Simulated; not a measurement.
# How long does CCSD(T) take for N2H4S?

N2H4S (SMILES NNS) has 7 atoms, and is taken here as neutral and with spin multiplicity 1. A run at the CCSD(T)/def2-TZVPP level (160 basis functions) needed 41 s, on 2 threads of an AMD EPYC (Zen 3). Every run below took under a minute.

Neighbour distances: N–S 1.69 Å, N–N 1.40 Å, S–H 1.36 Å, N–H 1.01 to 1.02 Å. Single points, run with an electronic-structure code. Each one ran with 2 threads of an AMD EPYC (Zen 3).

| Method | Basis | Energy (hartree) | Correlation energy (hartree) | HOMO–LUMO gap (eV) | Dipole (D) | Wall time | Notes |
| --- | --- | --- | --- | --- | --- | --- | --- |
| PBE0 | def2-TZVPD (156 functions) | −509.84336 | – | 6.87 | 1.54 | 5.7 s | also forces |
| CCSD(T) | def2-TZVPP (160 functions) | −509.42130 | −0.66369 | – | – | 41 s | 7 frozen orbitals |

No cost ratio is given, since the runs differ in settings.

Another geometry was used too. Neighbour distances: N–S 1.74 Å, N–N 1.39 Å, S–H 1.35 Å, N–H 1.01 to 1.02 Å. Single point, computed with an electronic-structure code. Settings: def2-SVP (66 functions); no search from other starts. r²SCAN-D4 took 3.0 s on 2 threads of an AMD EPYC (Zen 3). Result: energy −509.73999 hartree.

The CCSD(T)/def2-TZVPP run was launched with `dft run input.yaml --threads 2 --pin off --max-ram 4350MiB --events-out events.jsonl --progress --plain --runs-dir runs`.

Each time is the wall time of a single run on a shared host, where other jobs can slow it. The program was a development build of December 2026, and later builds may differ in speed. Unless noted, its times include a search for a lower state from other starts. Results belong to these settings; their convergence is not shown here.
